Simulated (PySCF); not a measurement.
# What HCTH407 and PBE0 cost for C6H8F3

C6H8F3 (SMILES C=C[CH+]CCC(F)(F)F) has 17 atoms, and is taken here with a charge of +1 and with spin multiplicity 1. An NMR calculation at the PBE0/pcSseg-1 level (193 basis functions) took 27 s in PySCF, on 1 thread of an Arm Neoverse V1. Every run below took under a minute.

Neighbour distances: C–F 1.32 to 1.34 Å, C–C 1.36 to 1.53 Å, C–H 1.08 to 1.11 Å. NMR calculations, run with PySCF 2.14.0 (with in-house routines). Settings: density fitting. Hardware for each run: 1 thread of an Arm Neoverse V1.

| Method | Basis | Mean C shielding (ppm) | Mean H shielding (ppm) | HOMO–LUMO gap (eV) | Wall time | Notes |
| --- | --- | --- | --- | --- | --- | --- |
| HCTH407 | 6-31++G** (210 functions) | 65.8 | 25.15 | 2.57 | 50 s |  |
| PBE0 | pcSseg-1 (193 functions) | 46.3 | 25.03 | 5.01 | 27 s | also field gradients |

No cost ratio is given, since the runs differ in settings.

Each time is the wall time of a single run on a shared host, where other jobs can slow it. The results hold for the settings shown, and need not be converged.
